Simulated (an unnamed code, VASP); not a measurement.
# How long does r²SCAN take for LuGa3Sb4?

The system is a crystal of composition LuGa3Sb4. A relaxation of cell and atoms at the r²SCAN+rVV10 level (8 atoms, 4×4×4 k mesh) finished in 35 min in VASP, with 1 MPI rank on an AMD EPYC (Zen 5).

Starting cell: 8 atoms, space group Pm-3m, edges of 5.846 Å, angles of 90°, 24.97 Å³ per atom. Relaxation of cell and atoms, run with VASP 6.6.1. Settings: plane waves to 660 eV with PAW (Ga_d, Lu, Sb); a 4×4×4 k mesh; no spin polarisation. r²SCAN+rVV10 took 35 min with 1 MPI rank on an AMD EPYC (Zen 5). Result: relaxed volume 25.41 Å³/atom, no gap.

The time of r²SCAN+rVV10 includes a first relaxation with PBE, which took 5.8 min.

Starting cell: 8 atoms, space group P1, edges of 5.869, 5.906 and 5.887 Å, angles of 90.7°, 89.9° and 90.6°, 25.50 Å³ per atom. Relaxation of cell and atoms, computed with the unnamed code. Settings: plane waves to 420 eV with PAW; a 4×4×4 k mesh; no spin polarisation; PBEsol. Result: relaxed volume 23.28 Å³/atom, no gap.

Each step of the r²SCAN+rVV10 run was launched with `mpirun -np 1 vasp_std > vasp.out`.

Times are wall-clock times, each measured once on a shared host, where other jobs can slow it. The unnamed code was a development build of December 2026. The results hold for the settings shown, and need not be converged.
